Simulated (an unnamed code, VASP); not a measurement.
# What r²SCAN cost for BaPbO3

The system is a crystal of composition BaPbO3. A relaxation of cell and atoms at the r²SCAN+rVV10 level (5 atoms, 8×8×8 k mesh) needed 9.4 min in the unnamed code, on 2 threads of an Intel Xeon at 2.5 GHz (Skylake/Cascade Lake).

Starting cell: 5 atoms, space group R3m, edges of 7.860 Å, angles of 27°, 17.69 Å³ per atom. Relaxation of cell and atoms, run with the unnamed code. Settings: plane waves to 500 eV with PAW; an 8×8×8 k mesh; no spin polarisation. r²SCAN+rVV10 took 9.4 min on 2 threads of an Intel Xeon at 2.5 GHz (Skylake/Cascade Lake). Result: relaxed volume 16.74 Å³/atom, no gap.

Another cell: 10 atoms, space group R3m, edges of 6.994, 13.980 and 6.990 Å, angles of 33.2°, 33.3° and 33.3°, 18.28 Å³ per atom. Single point with forces and stress, run with VASP 6.6.1. Settings: plane waves to 600 eV with PAW (Ba_sv, O, Pb_d); a 6×4×6 k mesh; no spin polarisation; PBEsol. Result: gap 0.95 eV, pressure 1.1 GPa, largest force 0.126 eV/Å.

The r²SCAN+rVV10 run was launched with `dft run input.yaml --threads 2 --pin off --max-ram 2211MiB --backend cpu --events-out ev --progress --plain --runs-dir out`.

Each time is the wall time of a single run on a host shared with other jobs, which makes it rough. The unnamed code was a development build of December 2026, and later builds may differ in speed. Gaps are read on the k mesh, which can miss the band edges. Results belong to these settings; their convergence is not shown here.
